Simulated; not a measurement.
# CuAl3 at 11 levels of theory: results, times and hardware

CuAl3 has 4 atoms, and is taken here as neutral and with spin multiplicity 1. A run at the CCSD(T)/def2-TZVPP level (190 basis functions) took 44 s, on 4 threads of an Arm Neoverse N1, building on an earlier run. Every run below took under a minute.

Neighbour distances: Cu–Al 2.43 Å, Al–Al 2.64 Å. Single points, run with an electronic-structure code. Settings: no search from other starts. Each run used 4 threads of an Arm Neoverse N1.

| Method | Basis | Energy (hartree) | Correlation energy (hartree) | HOMO–LUMO gap (eV) | Dipole (D) | Wall time | Notes |
| --- | --- | --- | --- | --- | --- | --- | --- |
| BLYP-D4 | def2-TZVP (156 functions) | −2367.94903 | – | 0.54 | – | 2.5 s | started from an earlier run |
| PBE-D4 | def2-TZVP (156 functions) | −2367.19450 | – | 0.50 | – | 2.3 s | started from an earlier run |
| r²SCAN-D4 | def2-TZVP (156 functions) | −2367.72366 | – | 0.60 | – | 6.0 s | started from an earlier run |
| HF | 6-31G (66 functions) | −2364.20486 | – | 5.25 | – | 0.60 s |  |
| B3LYP-D4 | def2-TZVP (156 functions) | −2367.92532 | – | 1.53 | – | 3.7 s | started from an earlier run |
| PBE0-D4 | def2-TZVP (156 functions) | −2367.23172 | – | 1.73 | 0.52 | 5.5 s | started from an earlier run; also forces |
| r²SCAN0-D4 | def2-TZVP (156 functions) | −2367.64181 | – | 1.77 | – | 7.0 s | started from an earlier run |
| B2PLYP | def2-TZVP (156 functions) | −2367.15821 | – | – | – | 6.5 s | 24 frozen orbitals; started from an earlier run |
| MP2 | def2-TZVP (156 functions) | −2365.29954 | −0.68057 | – | – | 3.3 s | 24 frozen orbitals; started from an earlier run |
| RPA@PBE | def2-TZVP (156 functions) | −2365.49255 | −0.95835 | – | – | 11 s | 24 frozen orbitals; started from an earlier run |
| CCSD(T) | def2-TZVPP (190 functions) | −2365.37209 | −0.75270 | – | – | 44 s | 24 frozen orbitals; started from an earlier run |

No ratio to PBE-D4/def2-TZVP is drawn for the higher levels, because of different settings or a start from an earlier run.

The CCSD(T)/def2-TZVPP run was launched with `dft run in.yaml --threads 4 --pin off --events-out ev --progress --plain --max-ram 3916MiB`.

Times are wall-clock times, each measured once on a shared host, where other jobs can slow it. The times of the program are those of a development build of December 2026. Results belong to these settings; their convergence is not shown here.
